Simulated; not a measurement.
# The cost of calculations on CH6FSi2

CH6FSi2 (SMILES F[SiH2]C[SiH2]) has 10 atoms, and is taken here as neutral and with spin multiplicity 2. A run at the CCSD(T)/def2-TZVPP level (230 basis functions) needed 14 min, on 4 threads of an Arm Neoverse V2.

Neighbour distances: Si–F 1.60 Å, Si–C 1.85 to 1.88 Å, Si–H 1.48 to 1.49 Å, C–H 1.09 to 1.10 Å. Single points, computed with an electronic-structure code. Settings: unrestricted. Each one ran with 4 threads of an Arm Neoverse V2.

| Method | Basis | Energy (hartree) | Correlation energy (hartree) | Dipole (D) | Wall time | Notes |
| --- | --- | --- | --- | --- | --- | --- |
| LDA | def2-TZVPP (230 functions) | −717.26948 | – | – | 1.6 s |  |
| revPBE-D4 | def2-TZVPP (230 functions) | −720.49132 | – | – | 2.7 s |  |
| B97M-V | def2-TZVPP (230 functions) | −720.45625 | – | – | 12 s |  |
| r²SCAN-D4 | def2-TZVPP (230 functions) | −720.52492 | – | 1.82 | 7.0 s | also forces |
| HSE06-D4 | def2-TZVPP (230 functions) | −720.23430 | – | – | 4.2 s |  |
| LC-ωPBE | def2-TZVPP (230 functions) | −720.38266 | – | – | 3.5 s |  |
| PBE0-D4 | def2-TZVPP (230 functions) | −720.25494 | – | – | 4.1 s |  |
| PBE-QIDH | def2-TZVPP (230 functions) | −720.06317 | – | – | 6.0 s | 12 frozen orbitals |
| MP2 | def2-QZVPP (434 functions) | −719.51608 | −0.70643 | – | 21 s | 12 frozen orbitals |
| RPA@PBE | def2-TZVPP (230 functions) | −719.85950 | −1.13043 | – | 6.0 s | 12 frozen orbitals |
| CCSD(T) | def2-TZVPP (230 functions) | −719.50751 | −0.72287 | – | 14 min | 12 frozen orbitals |

No ratio to LDA/def2-TZVPP is drawn for the higher levels, because of different settings or searches for a lower state.

The CCSD(T)/def2-TZVPP run was launched with `dft run in.yaml --threads 4 --pin off --events-out ev --progress --plain --max-ram 10444MiB`.

Times are wall-clock times, each measured once on a shared host, where other jobs can slow it. The times of the program are those of a development build of December 2026. Unless noted, its times include a search for a lower state from other starts. Results belong to these settings; their convergence is not shown here.
